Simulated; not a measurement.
# Timings for C2H5Sn: HF and r²SCAN

C2H5Sn has 8 atoms, and is taken here with a charge of +1 and with spin multiplicity 1. A run at the r²SCAN-D4/def2-SVP level (79 basis functions) needed 5.1 s, on 1 thread of an Intel Xeon at 2.5 GHz (Skylake/Cascade Lake). Every run below took under ten seconds.

Neighbour distances: Sn–C 2.36 Å, C–C 1.46 Å, C–H 1.09 to 1.12 Å. No bond of normal length joins C2H4Sn and H, which come within 2.13 Å. Single points, computed with an electronic-structure code. Each run used 1 thread of an Intel Xeon at 2.5 GHz (Skylake/Cascade Lake).

| Method | Basis | Energy (hartree) | Wall time | Notes |
| --- | --- | --- | --- | --- |
| r²SCAN-D4 | def2-SVP (79 functions) | −293.03338 | 5.1 s | no search from other starts; core potential |
| HF | STO-3G (42 functions) | −6040.57200 | 3.0 s |  |

No ratio is drawn from the two times, since the runs differ in settings.

The r²SCAN-D4/def2-SVP run was launched with `dft run input.yaml --threads 1 --pin off --max-ram 2610MiB --events-out events.jsonl --progress --plain --runs-dir runs`.

Each time is the wall time of a single run on a host shared with other jobs, which makes it rough. The times of the program are those of a development build of December 2026. Unless noted, its times include a search for a lower state from other starts. Results belong to these settings; their convergence is not shown here.
